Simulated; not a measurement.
# How long does r²SCAN take for C2HF3S?

C2HF3S (SMILES FSC=C(F)F) has 7 atoms, and is taken here as neutral and with spin multiplicity 1. A run at the r²SCAN-D4/def2-SVP level (93 basis functions) needed 2.3 s, on 1 thread of an Intel Xeon at 2.7 GHz. Every run below took under ten seconds.

Neighbour distances include: S–F 1.65 Å, C–S 1.75 Å, C–F 1.33 Å, C–C 1.32 Å. Single points, computed with an electronic-structure code. Each run used 1 thread of an Intel Xeon at 2.7 GHz.

| Method | Basis | Energy (hartree) | HOMO–LUMO gap (eV) | Wall time | Notes |
| --- | --- | --- | --- | --- | --- |
| r²SCAN-D4 | def2-SVP (93 functions) | −773.84518 | 2.97 | 2.3 s | no search from other starts |
| HF | STO-3G (35 functions) | −762.60629 | – | 0.29 s |  |

No cost ratio is given, since the runs differ in settings.

The r²SCAN-D4/def2-SVP run was launched with `dft run input.yaml --threads 1 --pin off --max-ram 2610MiB --events-out events.jsonl --progress --plain --runs-dir runs`.

Times are wall-clock times, each measured once on a host shared with other jobs, which makes it rough. The times of the program are those of a development build of December 2026. Unless noted, its times include a search for a lower state from other starts. Results belong to these settings; their convergence is not shown here.
